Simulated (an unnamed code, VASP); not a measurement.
# Timings for Ag3TeBr: PBE and r²SCAN

The system is a crystal of composition Ag3TeBr. A run at the r²SCAN level (5 atoms, 6×6×6 k mesh) took 3.1 min in VASP, with 1 MPI rank on an AMD EPYC 9R45 (Zen 5).

Cell: 5 atoms, space group Pm-3m, edges of 5.346 Å, angles of 90°, 30.56 Å³ per atom. Single point with fields on a grid, computed with VASP 6.6.1. Settings: plane waves to 520 eV with PAW (Ag, Br, Te); a 6×6×6 k mesh; no spin polarisation. r²SCAN took 3.1 min with 1 MPI rank on an AMD EPYC 9R45 (Zen 5). Result: gap 1.79 eV, pressure −1.2 GPa.

The time of r²SCAN includes a first step with PBE, which took 36 s.

Another cell: 5 atoms, space group Pm-3m, edges of 6.720 Å, angles of 90°, 60.69 Å³ per atom. Single point with forces and stress, computed with the unnamed code. Settings: plane waves to 420 eV with PAW; a 4×4×4 k mesh; no spin polarisation; PBE. Result: gap 0.11 eV, pressure −3.9 GPa.

Each step of the r²SCAN run was launched with `mpirun -np 1 vasp_std > vasp.out`.

Times are wall-clock times, each measured once on a shared host, where other jobs can slow it. Gaps are read on the k mesh, which can miss the band edges. Results belong to these settings; their convergence is not shown here.
